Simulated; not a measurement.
# MgTiN2: results and run times by method

The system is a crystal of composition MgTiN2. A run at the G₀W₀@PBE level (4 atoms, 6×6×6 k mesh) finished in 18 min, on 2 threads of an Arm Neoverse V1.

Cell: 4 atoms, space group R-3m, edges of 5.274 Å, angles of 33.2°, 9.77 Å³ per atom. Single points, run with an electronic-structure code. Settings: no spin polarisation.

| Method | Basis | k mesh | Gap (eV) | Pressure (GPa) | Largest force (eV/Å) | Wall time | Hardware | Notes |
| --- | --- | --- | --- | --- | --- | --- | --- | --- |
| PBE | PAW, 420 eV | 10×10×10 | 0.35 | 3.6 | 0.051 | 3.2 s | 2 threads, Arm Neoverse V2 | also forces, stress and bands on a path |
| r²SCAN | PAW, 500 eV | 10×10×10 | 0.64 | 0.0 | 0.004 | 7.0 s | 2 threads, Arm Neoverse V2 | also forces, stress and bands on a path |
| HSE06 | PAW, 420 eV | 6×6×6 | 1.29 | −2.6 | 0.273 | 99 s | 2 threads, Arm Neoverse V2 | also forces, stress and bands on a path |
| PBE0 | PAW, 420 eV | 6×6×6 | 1.97 | −2.7 | 0.280 | 97 s | 2 threads, Arm Neoverse V2 | also forces, stress and bands on a path |
| G₀W₀@HSE06 | PAW, 420 eV | 6×6×6 | 1.36 | – | – | 8.2 min | 2 threads, Arm Neoverse V1 | 146 empty bands; screening to 140 eV; contour deformation |
| G₀W₀@LDA | PAW, 420 eV | 6×6×6 | 1.18 | – | – | 5.6 min | 2 threads, Arm Neoverse V1 | 146 empty bands; screening to 140 eV; contour deformation |
| G₀W₀@PBE | PAW, 420 eV | 6×6×6 | 1.24 | – | – | 18 min | 2 threads, Arm Neoverse V1 | 270 empty bands; screening to 210 eV; contour deformation |

No ratio to PBE is drawn for the higher levels, since the runs differ in hardware or settings. The 1.36 eV of G₀W₀@HSE06 is a quasiparticle gap; its starting point has 1.29 eV.

Starting cell: 4 atoms, space group R-3m, edges of 5.307 Å, angles of 33.1°, 9.94 Å³ per atom. Relaxations of cell and atoms, computed with an electronic-structure code. Settings: an 8×8×8 k mesh; no spin polarisation. Each one ran with 2 threads of an Arm Neoverse V2.

| Method | Basis | Relaxed volume (Å³/atom) | Gap (eV) | Wall time |
| --- | --- | --- | --- | --- |
| PBEsol | PAW, 420 eV | 9.67 | 0.29 | 13 s |
| r²SCAN | PAW, 500 eV | 9.77 | 0.64 | 17 s |

No ratio is drawn from the two times, since the runs differ in settings.

The G₀W₀@PBE run was launched with `dft run input.yaml --threads 2 --pin off --max-ram 3686MiB --backend cpu --events-out ev --progress --plain --runs-dir out`.

Each time is the wall time of a single run on a shared host, where other jobs can slow it. The times of the program are those of a development build of December 2026. Gaps are read on the k mesh, which can miss the band edges. The results hold for the settings shown, and need not be converged.
